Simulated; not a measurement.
# The cost of calculations on HfBr3Cl

HfBr3Cl has 5 atoms, and is taken here as neutral and with spin multiplicity 3, which need not be its ground state. A run at the CCSD(T)/def2-SVP level (146 basis functions) needed 5.7 min, on 2 threads of an Arm Neoverse V2. Every run below took under ten minutes.

Neighbour distances: Hf–Br 2.48 to 2.68 Å, Hf–Cl 2.33 Å, Br–Br 2.84 Å. Single points, computed with an electronic-structure code. Settings: unrestricted; core potential. Hardware for each run: 2 threads of an Arm Neoverse V2.

| Method | Basis | Energy (hartree) | Correlation energy (hartree) | Wall time | Notes |
| --- | --- | --- | --- | --- | --- |
| MP2 | def2-TZVPP (242 functions) | −8225.76120 | −1.29775 | 67 s | 32 frozen orbitals |
| CCSD(T) | def2-SVP (146 functions) | −8224.39663 | −1.05171 | 5.7 min | 32 frozen orbitals |

No ratio is drawn from the two times, since the runs differ in settings.

The CCSD(T)/def2-SVP run was launched with `dft run input.yaml --threads 2 --pin off --max-ram 6090MiB --events-out events.jsonl --progress --plain --runs-dir runs`.

Each time is the wall time of a single run on a host shared with other jobs, which makes it rough. The program was a development build of December 2026, and later builds may differ in speed. Unless noted, its times include a search for a lower state from other starts. The results hold for the settings shown, and need not be converged.
